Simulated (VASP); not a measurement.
# WS3: results and run times by method

The system is a crystal of composition WS3. A run at the r²SCAN level (4 atoms, 8×8×10 k mesh) needed 8.7 min in VASP, with 1 MPI rank on an Intel Xeon. Every run below took under ten minutes.

Cell: 4 atoms, space group Cmmm, edges of 5.170, 5.170 and 3.328 Å, angles of 90°, 90° and 126.4°, 17.90 Å³ per atom. Single points with forces and stress, computed with VASP 6.6.1. Settings: an 8×8×10 k mesh; no spin polarisation.

| Method | Basis | Gap (eV) | Pressure (GPa) | Largest force (eV/Å) | Wall time | Hardware | Notes |
| --- | --- | --- | --- | --- | --- | --- | --- |
| PBE | PAW (S, W_sv), 500 eV | none | 0.0 | 0.001 | 2.3 min | 1 MPI rank, AMD EPYC (Zen 5) |  |
| r²SCAN | PAW (S, W_sv), 550 eV | none | −1.5 | 0.216 | 8.7 min | 1 MPI rank, Intel Xeon | also fields on a grid |

No ratio is drawn from the two times, since the runs differ in hardware and settings. The time of r²SCAN includes a first step with PBE, which took 2.7 min.

Each step of the r²SCAN run was launched with `mpirun -np 1 vasp_std > vasp.out`.

Each time is the wall time of a single run on a host shared with other jobs, which makes it rough. The results hold for the settings shown, and need not be converged.
